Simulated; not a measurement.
# Timings for Si3H2: PBE, CCSD(T) and more

Si3H2 has 5 atoms, and is taken here with a charge of −1 and with spin multiplicity 2. A run at the CCSD(T)/def2-TZVPPD level (178 basis functions) needed 40 s, on 4 threads of an Arm Neoverse V1, building on an earlier run. Every run below took under a minute.

Neighbour distances: Si–Si 2.23 to 2.45 Å, Si–H 1.51 to 1.53 Å. Single points, run with an electronic-structure code. Settings: unrestricted; no search from other starts. Each one ran with 4 threads of an Arm Neoverse V1.

| Method | Basis | Energy (hartree) | Correlation energy (hartree) | Wall time | Notes |
| --- | --- | --- | --- | --- | --- |
| PBE-D4 | def2-TZVPD (147 functions) | −869.22608 | – | 1.9 s | started from an earlier run |
| revPBE-D4 | def2-TZVPD (147 functions) | −869.50416 | – | 1.9 s | started from an earlier run |
| r²SCAN-D4 | def2-TZVPD (147 functions) | −869.57804 | – | 5.5 s | started from an earlier run; also forces |
| HF | STO-3G (29 functions) | −857.59692 | – | 0.15 s |  |
| BHLYP-D4 | def2-TZVPD (147 functions) | −869.64563 | – | 3.8 s | started from an earlier run |
| PBE0-D4 | def2-TZVPD (147 functions) | −869.29703 | – | 2.9 s | started from an earlier run |
| r²SCANh-D4 | def2-TZVPD (147 functions) | −869.57119 | – | 6.0 s | started from an earlier run |
| PBE-QIDH | def2-TZVPD (147 functions) | −869.01695 | – | 4.5 s | 15 frozen orbitals; started from an earlier run |
| MP2 | def2-TZVPD (147 functions) | −868.22582 | −0.33006 | 1.8 s | 15 frozen orbitals; started from an earlier run |
| RPA@PBE | def2-TZVPD (147 functions) | −868.47992 | −0.62977 | 2.6 s | 15 frozen orbitals; started from an earlier run |
| CCSD(T) | def2-TZVPPD (178 functions) | −868.30533 | −0.40913 | 40 s | 15 frozen orbitals; started from an earlier run |

No ratio to PBE-D4/def2-TZVPD is drawn for the higher levels, because of different settings or a start from an earlier run. The highest filled level lies above zero in at least one run, where the extra charge is then held only by the finite basis. ⟨S²⟩ of the unrestricted determinant reaches 1.32, against 0.75 for a pure spin state. The T1 diagnostic reaches 0.051, so coupled cluster is less dependable here than usual.

The CCSD(T)/def2-TZVPPD run was launched with `dft run in.yaml --threads 4 --pin off --events-out ev --progress --plain --max-ram 3916MiB`.

Times are wall-clock times, each measured once on a host shared with other jobs, which makes it rough. The times of the program are those of a development build of December 2026. The results hold for the settings shown, and need not be converged.
